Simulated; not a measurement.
# The cost of calculations on C8H12Si

C8H12Si has 21 atoms, and is taken here as neutral and with spin multiplicity 3, which need not be its ground state. A run at the PBE0-D4/def2-TZVP level (357 basis functions) needed 13 s, on one NVIDIA H100 GPU and 2 threads of an AMD EPYC 7R13 (Zen 3). Every run below took under a minute.

Neighbour distances: Si–C 1.88 Å, C–C 1.34 Å, C–H 1.10 Å. Single points, run with an electronic-structure code. Settings: def2-TZVP (357 functions); unrestricted; no search from other starts. Each run used one NVIDIA H100 GPU and 2 threads of an AMD EPYC 7R13 (Zen 3).

| Method | Energy (hartree) | Wall time | Notes |
| --- | --- | --- | --- |
| PBE-D4 | −600.89597 | 16 s | started from an earlier run |
| r²SCAN-D4 | −601.24935 | 16 s | started from an earlier run |
| PBE0-D4 | −600.96372 | 13 s |  |

No ratio to PBE-D4 is drawn for r²SCAN-D4 or PBE0-D4, because of different settings or a start from an earlier run. A busy host probably lengthened the runs of PBE-D4, r²SCAN-D4 and PBE0-D4.

The PBE0-D4 run was launched with `dft run in.yaml --threads 2 --pin off --events-out ev --progress --plain --max-ram 32768MiB --backend cuda --devices 0, --max-vram 18GiB`.

Times are wall-clock times, each measured once on a host shared with other jobs, which makes it rough. Other jobs may have used the GPU too. The program was a development build of December 2026, and later builds may differ in speed. The results hold for the settings shown, and need not be converged.
